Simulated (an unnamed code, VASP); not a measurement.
# What HSE06 cost for Sn17Ge7O48

The system is a periodic cell of composition Sn17Ge7O48. A run at the HSE06 level (72 atoms, 1×1×1 k mesh) took 4.8 min in the unnamed code, on 7 threads of an Arm Neoverse V2.

Cell: 72 atoms, space group P1, edges of 9.361, 9.356 and 9.328 Å, angles of 90°, 11.35 Å³ per atom. Single point with forces, populations and analysis of states, computed with the unnamed code. Settings: plane waves to 420 eV with PAW; a 1×1×1 k mesh; no spin polarisation. HSE06 took 4.8 min on 7 threads of an Arm Neoverse V2. Result: gap 2.81 eV, largest force 0.141 eV/Å.

The cell is the same as above. Single point with forces and stress, run with VASP 6.6.1. Settings: plane waves to 600 eV with PAW (Ge_d, O, Sn_d); a 1×1×1 shifted k mesh; no spin polarisation; PBEsol. Result: gap 3.92 eV, pressure 0.3 GPa, largest force 0.054 eV/Å.

Each time is the wall time of a single run on a host shared with other jobs, which makes it rough. The unnamed code was a development build of December 2026, and later builds may differ in speed. Gaps are read on the k mesh, which can miss the band edges. The results hold for the settings shown, and need not be converged.
